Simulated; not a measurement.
# C2H3O2 at 6 levels of theory: results, times and hardware

C2H3O2 (SMILES O=C[CH]O) has 7 atoms, and is taken here as neutral and with spin multiplicity 2. A geometry optimisation at the MP2/def2-TZVPP level (166 basis functions) needed 11 min, on 2 threads of an Intel Xeon at 2.5 GHz (Skylake/Cascade Lake).

Neighbour distances at the start: C–O 1.26 to 1.33 Å, C–C 1.43 Å, O–H 1.01 Å, C–H 1.10 to 1.12 Å. Geometry optimisations, computed with an electronic-structure code. Settings: unrestricted.

| Method | Basis | Energy (hartree) | Dipole (D) | Wall time | Hardware |
| --- | --- | --- | --- | --- | --- |
| PBE-D4 | def2-SVP (71 functions) | −227.99826 | 1.96 | 7.5 s | 2 threads, Arm Neoverse V1 |
| r²SCAN-D4 | def2-TZVPP (166 functions) | −228.39787 | 2.14 | 25 s | 4 threads, Arm Neoverse V2 |
| HF | 6-31G* (66 functions) | −227.16318 | 1.90 | 5.1 s | 2 threads, Arm Neoverse V1 |
| B3LYP-D4 | def2-TZVPP (166 functions) | −228.52282 | 2.19 | 20 s | 4 threads, Arm Neoverse V2 |
| PBE0-D4 | def2-TZVPP (166 functions) | −228.26325 | 2.17 | 3.2 min | 2 threads, Intel Xeon at 2.5 GHz (Skylake/Cascade Lake) |

No ratio to PBE-D4/def2-SVP is drawn for r²SCAN-D4/def2-TZVPP, B3LYP-D4/def2-TZVPP or PBE0-D4/def2-TZVPP, since the runs differ in hardware and settings.

Neighbour distances at the start: C–O 1.24 to 1.32 Å, C–C 1.42 Å, O–H 0.98 Å, C–H 1.08 to 1.10 Å. Geometry optimisation, computed with an electronic-structure code. Settings: def2-TZVPP (166 functions); unrestricted. MP2 (4 frozen orbitals) took 11 min on 2 threads of an Intel Xeon at 2.5 GHz (Skylake/Cascade Lake). Result: energy −228.02255 hartree, correlation energy −0.75978 hartree.

The MP2/def2-TZVPP run was launched with `dft run input.yaml --threads 2 --pin off --max-ram 5120MiB --backend cpu --events-out ev --progress --plain --runs-dir out`.

Each time is the wall time of a single run on a shared host, where other jobs can slow it. The times of the program are those of a development build of December 2026. Unless noted, its times include a search for a lower state from other starts. Results belong to these settings; their convergence is not shown here.
